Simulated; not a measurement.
# What PBE and CCSD(T) cost for LiGaH

LiGaH has 3 atoms, and is taken here as neutral and with spin multiplicity 2. A run at the CCSD(T)/def2-QZVPP level (154 basis functions) finished in 2.5 min, on 1 thread of an Arm Neoverse V2.

Neighbour distances: Li–Ga 2.35 Å, Ga–H 1.57 Å. Single points, run with an electronic-structure code. Settings: def2-QZVPP (154 functions). Each run used 1 thread of an Arm Neoverse V2.

| Method | Energy (hartree) | Correlation energy (hartree) | Wall time | Notes |
| --- | --- | --- | --- | --- |
| BLYP | −1933.04157 | – | 20 s | unrestricted |
| PBE | −1932.65300 | – | 14 s | unrestricted |
| B97M-V | −1932.62057 | – | 49 s | unrestricted |
| r²SCAN | −1932.95054 | – | 31 s | unrestricted |
| HF | −1931.28197 | – | 19 s | unrestricted |
| B3LYP | −1933.03138 | – | 20 s | unrestricted |
| PBE0 | −1932.69373 | – | 17 s | unrestricted |
| ωB97M-V | −1932.84812 | – | 28 s | unrestricted |
| B2PLYP | −1932.53366 | – | 14 s | 15 frozen orbitals; unrestricted |
| CCSD(T) | −1931.37524 | −0.09603 | 2.5 min | 15 frozen orbitals; restricted open-shell |

No ratio to PBE is drawn for the higher levels, because of different settings or searches for a lower state.

The CCSD(T) run was launched with `dft run in.yaml --threads 1 --pin off --events-out ev --progress --plain --max-ram 2393MiB`.

Each time is the wall time of a single run on a host shared with other jobs, which makes it rough. The program was a development build of December 2026, and later builds may differ in speed. Unless noted, its times include a search for a lower state from other starts. Results belong to these settings; their convergence is not shown here.
